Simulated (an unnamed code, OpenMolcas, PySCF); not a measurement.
Timings for C3H5N: PBE, CCSD(T) and more

C3H5N (SMILES CCC#N) has 9 atoms, and is taken here as neutral and with spin multiplicity 1. A run at the CCSD(T)/def2-TZVPP level (194 basis functions) took 33 s in the unnamed code, on 4 threads of an Arm Neoverse V1.

Neighbour distances: C–N 1.15 Å, C–C 1.45 to 1.53 Å, C–H 1.09 Å. Single points, run with the unnamed code. Hardware for each run: 4 threads of an Arm Neoverse V1.

Method        Basis                       Energy (hartree)  Correlation energy (hartree)  HOMO–LUMO gap (eV)  Dipole (D)  Wall time  Notes
LDA           def2-TZVPP (194 functions)  −170.57481        –                             7.50                –           0.70 s
BLYP-D4       def2-TZVPP (194 functions)  −172.07551        –                             7.44                –           1.1 s
B97M-V        def2-TZVPP (194 functions)  −172.12591        –                             8.05                –           4.9 s
r²SCAN-D4     def2-TZVPP (194 functions)  −172.02724        –                             8.22                4.15        2.4 s      also forces
CAM-B3LYP-D4  def2-TZVPP (194 functions)  −172.04501        –                             12.10               –           1.8 s
HSE06-D4      def2-TZVPP (194 functions)  −171.91449        –                             9.04                –           1.7 s
PBE0-D4       def2-TZVPP (194 functions)  −171.92472        –                             9.82                –           1.6 s
B2PLYP        def2-TZVPP (194 functions)  −171.98631        –                             –                   –           2.5 s      4 frozen orbitals
MP2           def2-QZVPP (378 functions)  −171.76459        −0.72957                      –                   –           11 s       4 frozen orbitals
RPA@PBE       def2-TZVPP (194 functions)  −172.09999        −1.10861                      –                   –           2.7 s      4 frozen orbitals
CCSD(T)       def2-TZVPP (194 functions)  −171.77039        −0.74278                      –                   –           33 s       4 frozen orbitals

On like hardware and at like settings, B2PLYP/def2-TZVPP took about 2.2 times as long as BLYP-D4/def2-TZVPP, RPA@PBE/def2-TZVPP about 2.4 times and CCSD(T)/def2-TZVPP about 29 times. No ratio to BLYP-D4/def2-TZVPP is drawn for r²SCAN-D4/def2-TZVPP or MP2/def2-QZVPP, since the runs differ in settings.

Neighbour distances at the start: C–N 1.17 Å, C–C 1.46 to 1.54 Å, C–H 1.11 Å. Geometry optimisations, run with the unnamed code.

Method     Basis                       Energy (hartree)  Dipole (D)  Wall time  Hardware                          Notes
PBE-D4     def2-SVP (81 functions)     −171.71647        3.79        1.7 s      2 threads, AMD EPYC 9R45 (Zen 5)
r²SCAN-D4  def2-TZVPP (194 functions)  −172.02731        4.16        18 s       4 threads, Arm Neoverse V1
B3LYP-D4   def2-TZVPP (194 functions)  −172.14761        4.11        14 s       4 threads, Arm Neoverse V1
B2PLYP     def2-TZVPP (194 functions)  −171.98652        –           17 s       4 threads, AMD EPYC 9R45 (Zen 5)  4 frozen orbitals

No ratio to PBE-D4/def2-SVP is drawn for r²SCAN-D4/def2-TZVPP, B3LYP-D4/def2-TZVPP or B2PLYP/def2-TZVPP, since the runs differ in hardware and settings.

Neighbour distances: C–N 1.15 Å, C–C 1.45 to 1.53 Å, C–H 1.09 Å. Single points, computed with PySCF 2.14.0. Settings: def2-SVPD (120 functions).

Method   Energy (hartree)  Correlation energy (hartree)  HOMO–LUMO gap (eV)  Dipole (D)  Hardware                   Notes
PBE      −171.72073        –                             7.45                4.04        1 thread, Arm Neoverse V2
r²SCAN   −171.83468        –                             8.22                4.16        1 thread, Arm Neoverse V2
PBE0     −171.73664        –                             9.63                4.12        1 thread, Arm Neoverse V2
B2PLYP   −171.76728        –                             –                   –           1 thread, Arm Neoverse V1  4 frozen orbitals
CCSD(T)  −171.48302        −0.64483                      –                   –           1 thread, Arm Neoverse V2  4 frozen orbitals

The geometry is the same as just above. Single points, computed with OpenMolcas 26.06. Settings: def2-SVPD (120 functions). Each one ran with 1 thread of an Arm Neoverse V1.

Method   Energy (hartree)  Correlation energy (hartree)  HOMO–LUMO gap (eV)  Dipole (D)  Notes
PBE      −171.72073        –                             7.45                4.04        also forces
r²SCAN   −171.83467        –                             8.22                4.16        also forces
HF       −170.83819        –                             14.89               4.31        also forces
PBE0     −171.73664        –                             9.63                4.12        also forces
B2PLYP   −171.76728        –                             –                   –           4 frozen orbitals
MP2      −171.42613        −0.58795                      –                   –           4 frozen orbitals
CCSD(T)  −171.48302        −0.64483                      –                   –           4 frozen orbitals; Cholesky decomposition

The CCSD(T)/def2-TZVPP run was launched with:
    dft run in.yaml --threads 4 --pin off --events-out ev --progress --plain --max-ram 10444MiB

Times are wall-clock times, each measured once on a shared host, where other jobs can slow it. The unnamed code was a development build of December 2026, and later builds may differ in speed. Unless noted, its times include a search for a lower state from other starts. The results hold for the settings shown, and need not be converged.
